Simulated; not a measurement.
# C2H7BZn at 8 levels of theory: results, times and hardware

C2H7BZn (SMILES BC[CH2][ZnH]) has 11 atoms, and is taken here as neutral and with spin multiplicity 1. A run at the CCSD(T)/def2-TZVPP level (255 basis functions) finished in 1.7 min, on 4 threads of an AMD EPYC 7B13 (Zen 3). Every run below took under five minutes.

Neighbour distances include: Zn–C 1.96 Å, C–C 1.53 Å, B–C 1.54 Å, Zn–H 1.55 Å. Single points, computed with an electronic-structure code. Hardware for each run: 4 threads of an AMD EPYC 7B13 (Zen 3).

| Method | Basis | Energy (hartree) | Correlation energy (hartree) | HOMO–LUMO gap (eV) | Dipole (D) | Wall time | Notes |
| --- | --- | --- | --- | --- | --- | --- | --- |
| PBE-D4 | def2-TZVPP (255 functions) | −1884.22833 | – | 3.65 | 1.18 | 2.2 s | also forces |
| r²SCAN-D4 | def2-TZVPP (255 functions) | −1884.57010 | – | 4.27 | 1.13 | 3.9 s | also forces |
| PBE0-D4 | def2-TZVPP (255 functions) | −1884.27029 | – | 5.77 | – | 2.7 s |  |
| ωB97M-V | def2-TZVPP (255 functions) | −1884.48694 | – | 9.76 | 1.05 | 9.0 s | also forces |
| ωB97X-V | def2-TZVPP (255 functions) | −1884.45854 | – | 10.20 | – | 6.0 s |  |
| B2PLYP | def2-TZVPP (255 functions) | −1884.26535 | – | – | – | 4.7 s | 12 frozen orbitals |
| MP2 | def2-QZVPP (481 functions) | −1883.36232 | −1.03794 | – | – | 18 s | 12 frozen orbitals |
| CCSD(T) | def2-TZVPP (255 functions) | −1883.27932 | −1.00120 | – | – | 1.7 min | 12 frozen orbitals |

With matching settings and hardware, r²SCAN-D4/def2-TZVPP took about 1.8 times as long as PBE-D4/def2-TZVPP, and ωB97M-V/def2-TZVPP about 4.2 times. No ratio to PBE-D4/def2-TZVPP is drawn for the other higher levels, since the runs differ in settings.

The CCSD(T)/def2-TZVPP run was launched with `dft run in.yaml --threads 4 --pin off --events-out ev --progress --plain --max-ram 10444MiB`.

Times are wall-clock times, each measured once on a host shared with other jobs, which makes it rough. The times of the program are those of a development build of December 2026. Unless noted, its times include a search for a lower state from other starts. The results hold for the settings shown, and need not be converged.
